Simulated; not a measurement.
# The cost of calculations on MnNH2

MnNH2 has 4 atoms, and is taken here with a charge of +1 and with spin multiplicity 6, which need not be its ground state. A run at the CCSDT(Q)/def2-SVP level (55 basis functions) took 75 s, on 1 thread of an AMD EPYC 7B13 (Zen 3). Every run below took under five minutes.

Neighbour distances: Mn–N 1.81 Å, N–H 1.01 Å. Single points, run with an electronic-structure code. Settings: def2-SVP (55 functions). Hardware for each run: 1 thread of an AMD EPYC 7B13 (Zen 3).

| Method | Energy (hartree) | Correlation energy (hartree) | Wall time | Notes |
| --- | --- | --- | --- | --- |
| PBE | −1206.18349 | – | 3.1 s | unrestricted |
| r²SCAN | −1206.44525 | – | 6.0 s | unrestricted; also forces |
| HF | −1205.01734 | – | 1.2 s | unrestricted |
| B3LYP | −1206.51391 | – | 1.9 s | unrestricted |
| BHLYP | −1206.43509 | – | 1.9 s | unrestricted |
| r²SCAN0 | −1206.41413 | – | 3.6 s | unrestricted |
| B2PLYP | −1206.14856 | – | 3.0 s | 10 frozen orbitals; unrestricted |
| MP2 | −1205.26482 | −0.25213 | 2.3 s | 10 frozen orbitals; restricted open-shell; also forces |
| RPA@PBE | −1205.41153 | −0.46330 | 4.8 s | 10 frozen orbitals; unrestricted |
| CCSD(T) | −1205.29347 | −0.27613 | 13 s | 10 frozen orbitals; unrestricted; also forces |
| CCSDT(Q) | −1205.29503 | −0.27770 | 75 s | 10 frozen orbitals; unrestricted |

No ratio to PBE is drawn for the higher levels, because of different settings or searches for a lower state. CCSDT(Q) lies 1.56 millihartree below CCSD(T).

The CCSDT(Q) run was launched with `dft run in.yaml --threads 1 --pin off --events-out ev --progress --plain --max-ram 2393MiB`.

Times are wall-clock times, each measured once on a shared host, where other jobs can slow it. The program was a development build of December 2026, and later builds may differ in speed. Unless noted, its times include a search for a lower state from other starts. Results belong to these settings; their convergence is not shown here.
